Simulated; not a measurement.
# What HF and r²SCAN cost for C2H3AlBNa

C2H3AlBNa has 8 atoms, and is taken here as neutral and with spin multiplicity 1. A run at the r²SCAN-D4/def2-SVP level (90 basis functions) needed 3.3 s, on 1 thread of an Arm Neoverse V1. Every run below took under ten seconds.

Neighbour distances include: Na–Al 2.75 Å, Al–C 2.01 to 2.08 Å, Al–B 2.22 Å, Na–C 2.42 to 2.80 Å. Single points, run with an electronic-structure code. Each run used 1 thread of an Arm Neoverse V1.

| Method | Basis | Energy (hartree) | Wall time | Notes |
| --- | --- | --- | --- | --- |
| r²SCAN-D4 | def2-SVP (90 functions) | −507.21430 | 3.3 s | no search from other starts |
| HF | STO-3G (36 functions) | −499.65858 | 0.24 s |  |

No cost ratio is given, since the runs differ in settings.

The r²SCAN-D4/def2-SVP run was launched with `dft run input.yaml --threads 1 --pin off --max-ram 2610MiB --events-out events.jsonl --progress --plain --runs-dir runs`.

Times are wall-clock times, each measured once on a host shared with other jobs, which makes it rough. The times of the program are those of a development build of December 2026. Unless noted, its times include a search for a lower state from other starts. Results belong to these settings; their convergence is not shown here.
